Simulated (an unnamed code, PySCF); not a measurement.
# C5H7ClN2O at 4 levels of theory: results, times and hardware

C5H7ClN2O (SMILES CC(C)c1nnc(Cl)o1) has 16 atoms, and is taken here as neutral and with spin multiplicity 1. A run at the CCSD(T)/def2-SVP level (165 basis functions) took 82 s in the unnamed code, on 4 threads of an Arm Neoverse V1.

Neighbour distances include: C–Cl 1.70 Å, C–O 1.36 to 1.38 Å, N–N 1.39 Å, C–N 1.30 to 1.31 Å. Single points, run with the unnamed code. Each run used 4 threads of an Arm Neoverse V1.
- MP2 (def2-TZVPP, 388 functions; 13 frozen orbitals): 20 s; energy −838.43337 hartree, correlation energy −1.64616 hartree
- CCSD(T) (def2-SVP, 165 functions; 13 frozen orbitals): 82 s; energy −837.62738 hartree, correlation energy −1.43383 hartree

No ratio is drawn from the two times, since the runs differ in settings.

Another geometry was used too. Neighbour distances include: C–Cl 1.68 Å, C–O 1.35 to 1.36 Å, N–N 1.35 Å, C–N 1.29 Å. NMR calculation with field gradients, computed with PySCF 2.14.0 (with in-house routines). Settings: pcSseg-1 (195 functions); density fitting; PBE0. Result: mean C shielding 102.3 ppm, mean H shielding 30.02 ppm, HOMO–LUMO gap 7.19 eV.

Neighbour distances include: C–Cl 1.68 Å, C–O 1.35 to 1.36 Å, N–N 1.35 Å, C–N 1.29 Å. Single point, run with the unnamed code. Settings: def2-SVP (165 functions); no search from other starts. r²SCAN-D4 took 2.5 s on 4 threads of an Arm Neoverse V1. Result: energy −838.97773 hartree.

The CCSD(T)/def2-SVP run was launched with `dft run input.yaml --threads 4 --pin off --max-ram 7830MiB --events-out events.jsonl --progress --plain --runs-dir runs`.

Each time is the wall time of a single run on a host shared with other jobs, which makes it rough. The times of the unnamed code are those of a development build of December 2026. Unless noted, its times include a search for a lower state from other starts. Results belong to these settings; their convergence is not shown here.
